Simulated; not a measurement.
# How long does CCSD(T) take for CHAgO?

CHAgO has 4 atoms, and is taken here with a charge of −1 and with spin multiplicity 2. A run at the CCSD(T)/def2-TZVPD level (126 basis functions) took 64 s, on 4 threads of an Arm Neoverse V1, building on an earlier run. Every run below took under five minutes.

Neighbour distances: Ag–C 2.05 Å, C–O 1.12 Å, Ag–H 1.64 Å. Single points, run with an electronic-structure code. Settings: def2-TZVPD (126 functions); unrestricted; core potential. Each one ran with 4 threads of an Arm Neoverse V1.
- PBE-D4 (no search from other starts; started from an earlier run): 7.5 s; energy −260.85355 hartree
- r²SCAN-D4 (no search from other starts; started from an earlier run): 22 s; energy −260.95439 hartree
- PBE0-D4: 43 s; energy −260.82312 hartree
- CCSD(T) (2 frozen orbitals; no search from other starts; started from an earlier run): 64 s; energy −260.32985 hartree, correlation energy −0.89963 hartree

No ratio to PBE-D4 is drawn for r²SCAN-D4, PBE0-D4 or CCSD(T), because of different settings or a start from an earlier run. The highest filled level lies above zero in at least one run, where the extra charge is then held only by the finite basis.

The CCSD(T) run was launched with `dft run in.yaml --threads 4 --pin off --events-out ev --progress --plain --max-ram 3916MiB`.

Each time is the wall time of a single run on a shared host, where other jobs can slow it. The times of the program are those of a development build of December 2026. Unless noted, its times include a search for a lower state from other starts. Results belong to these settings; their convergence is not shown here.
